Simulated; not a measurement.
# The cost of calculations on In3P2

In3P2 has 5 atoms, and is taken here with a charge of +1 and with spin multiplicity 5, which need not be its ground state. A run at the CCSD(T)/def2-SVP level (114 basis functions) needed 42 s, on 4 threads of an Arm Neoverse V2, building on an earlier run.

Neighbour distances: In–In 3.38 Å, In–P 2.67 to 2.71 Å, P–P 2.18 Å. Single points, computed with an electronic-structure code. Settings: unrestricted; no search from other starts. Each one ran with 4 threads of an Arm Neoverse V2.

| Method | Basis | Energy (hartree) | Correlation energy (hartree) | Wall time | Notes |
| --- | --- | --- | --- | --- | --- |
| PBE-D4 | def2-TZVP (224 functions) | −1252.65495 | – | 6.0 s | core potential; started from an earlier run |
| r²SCAN-D4 | def2-TZVP (224 functions) | −1253.09595 | – | 17 s | core potential; started from an earlier run |
| HF | STO-3G (99 functions) | −17722.30752 | – | 6.5 s |  |
| CAM-B3LYP-D4 | def2-TZVP (224 functions) | −1252.86507 | – | 23 s | core potential; started from an earlier run |
| PBE0-D4 | def2-TZVP (224 functions) | −1252.68849 | – | 14 s | core potential; started from an earlier run |
| B2PLYP | def2-TZVP (224 functions) | −1252.04436 | – | 21 s | 22 frozen orbitals; core potential; started from an earlier run |
| MP2 | def2-TZVP (224 functions) | −1250.00521 | −1.04263 | 12 s | 22 frozen orbitals; core potential; started from an earlier run |
| CCSD(T) | def2-SVP (114 functions) | −1249.17160 | −0.45937 | 42 s | 22 frozen orbitals; core potential; started from an earlier run |

No ratio to PBE-D4/def2-TZVP is drawn for the higher levels, because of different settings or a start from an earlier run. ⟨S²⟩ of the unrestricted determinant reaches 6.27, against 6.00 for a pure spin state.

The CCSD(T)/def2-SVP run was launched with `dft run in.yaml --threads 4 --pin off --events-out ev --progress --plain --max-ram 4787MiB`.

Times are wall-clock times, each measured once on a host shared with other jobs, which makes it rough. The program was a development build of December 2026, and later builds may differ in speed. The results hold for the settings shown, and need not be converged.
